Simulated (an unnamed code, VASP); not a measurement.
# OsTlO3: results and run times by method

The system is a crystal of composition OsTlO3. A run at the r²SCAN level (5 atoms, 5×5×5 k mesh) took 2.3 min in VASP, with 1 MPI rank on an Intel Xeon Platinum 8488C (Sapphire Rapids).

Cell: 5 atoms, space group Pm-3m, edges of 3.995 Å, angles of 90°, 12.75 Å³ per atom. Single point with populations and fields on a grid, computed with VASP 6.6.1. Settings: plane waves to 770 eV with PAW (O, Os_sv_GW, Tl_d); a 5×5×5 k mesh; spin-polarised. r²SCAN took 2.3 min with 1 MPI rank on an Intel Xeon Platinum 8488C (Sapphire Rapids). Result: no gap, pressure −6.8 GPa, net moment 1.16 μB.

The time of r²SCAN includes a first step with PBE, which took 42 s.

Another cell: 5 atoms, space group Pm-3m, edges of 3.841 Å, angles of 90°, 11.33 Å³ per atom. Single point with forces and stress, run with the unnamed code. Settings: plane waves to 420 eV with PAW; a 5×5×5 k mesh; spin-polarised; PBE. Result: no gap, pressure 26.8 GPa, net moment 0.78 μB.

Each step of the r²SCAN run was launched with `mpirun -np 1 vasp_std > vasp.out`.

Each time is the wall time of a single run on a shared host, where other jobs can slow it. The results hold for the settings shown, and need not be converged.
